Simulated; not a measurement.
# Timings for GaAlH3Cl: HF and r²SCAN

GaAlH3Cl (SMILES [AlH3-][Ga+][Cl]) has 6 atoms, and is taken here as neutral and with spin multiplicity 1. A run at the r²SCAN-D4/def2-SVP level (83 basis functions) took 1.7 s, on 1 thread of an Intel Xeon 6975P-C (Granite Rapids). Every run below took under ten seconds.

Neighbour distances: Ga–Cl 2.14 Å, Ga–Al 2.70 Å, Al–H 1.56 to 1.57 Å. Single points, run with an electronic-structure code. Hardware for each run: 1 thread of an Intel Xeon 6975P-C (Granite Rapids).
- r²SCAN-D4 (def2-SVP, 83 functions; no search from other starts): 1.7 s; energy −2628.78332 hartree, HOMO–LUMO gap 3.90 eV
- HF (STO-3G, 39 functions): 0.44 s; energy −2596.21392 hartree

No ratio is drawn from the two times, since the runs differ in settings.

The r²SCAN-D4/def2-SVP run was launched with `dft run input.yaml --threads 1 --pin off --max-ram 2610MiB --events-out events.jsonl --progress --plain --runs-dir runs`.

Each time is the wall time of a single run on a host shared with other jobs, which makes it rough. The program was a development build of December 2026, and later builds may differ in speed. Unless noted, its times include a search for a lower state from other starts. Results belong to these settings; their convergence is not shown here.
